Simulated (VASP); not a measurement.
LaSI: results and run times by method

The system is a slab of composition LaSI. A run at the B3LYP-D3(BJ) level (3 atoms, 6×6×1 k mesh) needed 63 min in VASP, with 1 MPI rank on an Intel Xeon.

Cell: 3 atoms, edges of 4.428, 4.428 and 32.000 Å, angles of 90°, 90° and 120°. Single points with forces and stress, run with VASP 6.6.1. Settings: a 6×6×1 k mesh; no spin polarisation.

Method        Basis                   Gap (eV)  Largest force (eV/Å)  Wall time  Hardware                      Notes
PBE-D3(BJ)    PAW (I, La, S), 400 eV  3.36      0.006                 1.7 min    1 MPI rank, AMD EPYC (Zen 5)  also fields on a grid
r²SCAN        PAW (I, La, S), 440 eV  3.81      0.071                 6.1 min    1 MPI rank, AMD EPYC (Zen 5)
B3LYP-D3(BJ)  PAW (I, La, S), 400 eV  4.86      0.119                 63 min     1 MPI rank, Intel Xeon

No ratio to PBE-D3(BJ) is drawn for r²SCAN or B3LYP-D3(BJ), since the runs differ in hardware or settings. From PBE-D3(BJ) to B3LYP-D3(BJ) the gap goes from 3.36 to 4.86 eV. The times of r²SCAN and B3LYP-D3(BJ) include a first step with PBE, which took 82 s and 89 s.

Each step of the B3LYP-D3(BJ) run was launched with:
    mpirun -np 1 vasp_std > vasp.out

Each time is the wall time of a single run on a shared host, where other jobs can slow it. Gaps lie between the cell's highest filled and lowest empty level on the k mesh. The results hold for the settings shown, and need not be converged.
